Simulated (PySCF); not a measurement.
How long does PBE0 take for NH3BrF?

NH3BrF has 6 atoms, and is taken here as neutral and with spin multiplicity 1. An NMR calculation at the PBE0/pcSseg-2 level (177 basis functions) needed 27 s in PySCF, on 1 thread of an Arm Neoverse N1. Every run below took under a minute.

Neighbour distances: Br–F 1.83 Å, N–Br 2.30 Å, N–H 1.01 Å. NMR calculation with field gradients, run with PySCF 2.14.0 (with in-house routines). Settings: pcSseg-2 (177 functions); density fitting. PBE0 took 27 s on 1 thread of an Arm Neoverse N1. Result: mean H shielding 30.17 ppm, HOMO–LUMO gap 6.50 eV.

Neighbour distances: Br–F 1.83 Å, N–Br 2.30 Å, N–H 1.01 Å. TDDFT calculation with polarisability, computed with PySCF 2.14.0 (with in-house routines). Settings: def2-TZVPD (161 functions); density fitting. CAM-B3LYP (6 singlets and 2 triplets) took 22 s on 1 thread of an Arm Neoverse N1. Result: lowest singlet excitation 4.65 eV, HOMO–LUMO gap 8.75 eV.

Each time is the wall time of a single run on a host shared with other jobs, which makes it rough. Results belong to these settings; their convergence is not shown here.
